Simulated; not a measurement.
# Timings for CH3F3GeO: HF and r²SCAN

CH3F3GeO (SMILES FC[O][GeH]([F])[F]) has 9 atoms, and is taken here as neutral and with spin multiplicity 1. A run at the r²SCAN-D4/def2-SVP level (117 basis functions) took 1.8 s, on 2 threads of an Arm Neoverse V2. Every run below took under ten seconds.

Neighbour distances include: Ge–F 1.71 to 1.72 Å, Ge–O 1.73 Å, C–F 1.37 Å, C–O 1.38 Å. Single points, computed with an electronic-structure code. Each one ran with 2 threads of an Arm Neoverse V2.
- r²SCAN-D4 (def2-SVP, 117 functions; no search from other starts): 1.8 s; energy −2490.97816 hartree, HOMO–LUMO gap 7.39 eV
- HF (STO-3G, 46 functions): 0.22 s; energy −2458.90898 hartree

No ratio is drawn from the two times, since the runs differ in settings.

The r²SCAN-D4/def2-SVP run was launched with `dft run input.yaml --threads 2 --pin off --max-ram 5220MiB --events-out events.jsonl --progress --plain --runs-dir runs`.

Times are wall-clock times, each measured once on a host shared with other jobs, which makes it rough. The times of the program are those of a development build of December 2026. Unless noted, its times include a search for a lower state from other starts. Results belong to these settings; their convergence is not shown here.
